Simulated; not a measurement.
Mg5S4 at 8 levels of theory: results, times and hardware

Mg5S4 has 9 atoms, and is taken here as neutral and with spin multiplicity 1. A run at the CCSD(T)/def2-SVP level (162 basis functions) finished in 1.7 min, on 4 threads of an Arm Neoverse V2, building on an earlier run. Every run below took under five minutes.

Neighbour distances: Mg–S 2.29 to 2.31 Å, Mg–Mg 2.80 to 3.52 Å. Single points, run with an electronic-structure code. Settings: no search from other starts; started from an earlier run. Each run used 4 threads of an Arm Neoverse V2.

Method     Basis                      Energy (hartree)  Correlation energy (hartree)  HOMO–LUMO gap (eV)  Dipole (D)  Wall time  Notes
LDA        def2-TZVP (308 functions)  −2583.42619       –                             2.51                –           3.4 s
PBE-D4     def2-TZVP (308 functions)  −2592.31676       –                             2.58                2.79        6.5 s      also forces
r²SCAN-D4  def2-TZVP (308 functions)  −2593.38147       –                             2.82                –           14 s
B3LYP-D4   def2-TZVP (308 functions)  −2593.78808       –                             3.74                –           14 s
PBE0-D4    def2-TZVP (308 functions)  −2592.53942       –                             3.96                –           17 s
PBE-QIDH   def2-TZVP (308 functions)  −2592.01244       –                             –                   –           20 s       25 frozen orbitals
MP2        def2-TZVP (308 functions)  −2590.26525       −1.62949                      –                   –           12 s       25 frozen orbitals
CCSD(T)    def2-SVP (162 functions)   −2588.49164       −0.74781                      –                   –           1.7 min    25 frozen orbitals

No ratio to PBE-D4/def2-TZVP is drawn for the higher levels, since the runs differ in settings.

The CCSD(T)/def2-SVP run was launched with:
    dft run in.yaml --threads 4 --pin off --events-out ev --progress --plain --max-ram 4787MiB

Times are wall-clock times, each measured once on a host shared with other jobs, which makes it rough. The program was a development build of December 2026, and later builds may differ in speed. Results belong to these settings; their convergence is not shown here.
